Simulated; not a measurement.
What HF and r²SCAN cost for Si3HCl

Si3HCl has 5 atoms, and is taken here as neutral and with spin multiplicity 1. A run at the r²SCAN-D4/def2-SVP level (77 basis functions) finished in 4.5 s, on 1 thread of an AMD EPYC (Zen 3).

Neighbour distances: Si–Cl 2.46 Å, Si–Si 2.19 to 2.26 Å, Si–H 1.51 Å. Single points, computed with an electronic-structure code. Hardware for each run: 1 thread of an AMD EPYC (Zen 3).

Method     Basis                    Energy (hartree)  HOMO–LUMO gap (eV)  Wall time  Notes
r²SCAN-D4  def2-SVP (77 functions)  −1328.63407       0.72                4.5 s      no search from other starts
HF         STO-3G (37 functions)    −1311.79641       –                   1.9 s

No ratio is drawn from the two times, since the runs differ in settings.

The r²SCAN-D4/def2-SVP run was launched with:
    dft run input.yaml --threads 1 --pin off --max-ram 2610MiB --events-out events.jsonl --progress --plain --runs-dir runs

Times are wall-clock times, each measured once on a shared host, where other jobs can slow it. The times of the program are those of a development build of December 2026. Unless noted, its times include a search for a lower state from other starts. The results hold for the settings shown, and need not be converged.
